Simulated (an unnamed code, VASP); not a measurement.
# PbO2: LDA and r²SCAN

The system is a crystal of composition PbO2. A relaxation of cell and atoms at the r²SCAN level (12 atoms, 6×6×6 k mesh) needed 3.0 min in the unnamed code, on 2 threads of an Arm Neoverse V2.

Starting cell: 12 atoms, space group I4/mmm, edges of 8.488 Å, angles of 98.7°, 98.7° and 134.3°, 33.62 Å³ per atom. Relaxation of cell and atoms, run with the unnamed code. Settings: plane waves to 500 eV with PAW; a 6×6×6 k mesh; no spin polarisation. r²SCAN took 3.0 min on 2 threads of an Arm Neoverse V2. Result: relaxed volume 33.78 Å³/atom, gap 0.16 eV.

Another cell: 12 atoms, space group I4/mmm, edges of 8.382 Å, angles of 99°, 99° and 133.5°, 32.72 Å³ per atom. Single point with forces and stress, computed with VASP 6.6.1. Settings: plane waves to 600 eV with PAW (O, Pb_d); a 4×4×4 k mesh; no spin polarisation; LDA. Result: gap 0.02 eV, pressure 0.1 GPa, largest force 0.029 eV/Å.

A busy host probably lengthened the run of LDA.

The r²SCAN run was launched with `dft run input.yaml --threads 2 --pin off --max-ram 5120MiB --backend cpu --events-out ev --progress --plain --runs-dir out`.

Each time is the wall time of a single run on a host shared with other jobs, which makes it rough. The times of the unnamed code are those of a development build of December 2026. Gaps are read on the k mesh, which can miss the band edges. The results hold for the settings shown, and need not be converged.
